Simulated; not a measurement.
# Timings for SnBr2: revPBE and B3LYP

SnBr2 has 3 atoms, and is taken here with a charge of +1 and with spin multiplicity 4, which need not be its ground state. A geometry optimisation at the B3LYP-D4/def2-TZVP level (146 basis functions) needed 10 s, on 4 threads of an Arm Neoverse V2.

Neighbour distances at the start: Sn–Br 2.62 Å, Br–Br 2.99 Å. Geometry optimisation, run with an electronic-structure code. Settings: def2-TZVP (146 functions); unrestricted; no search from other starts; core potential. B3LYP-D4 took 10 s on 4 threads of an Arm Neoverse V2. Result: energy −5362.40040 hartree.

The geometry is the same as at the start above. Single point with forces, computed with an electronic-structure code. Settings: def2-TZVP (146 functions); unrestricted; no search from other starts; core potential. revPBE took 4.5 s on 4 threads of an Arm Neoverse V2. Result: energy −5361.88189 hartree.

The B3LYP-D4 run was launched with `dft run in.yaml --threads 4 --pin off --events-out ev --progress --plain --max-ram 3916MiB`.

Each time is the wall time of a single run on a host shared with other jobs, which makes it rough. The program was a development build of December 2026, and later builds may differ in speed. The results hold for the settings shown, and need not be converged.
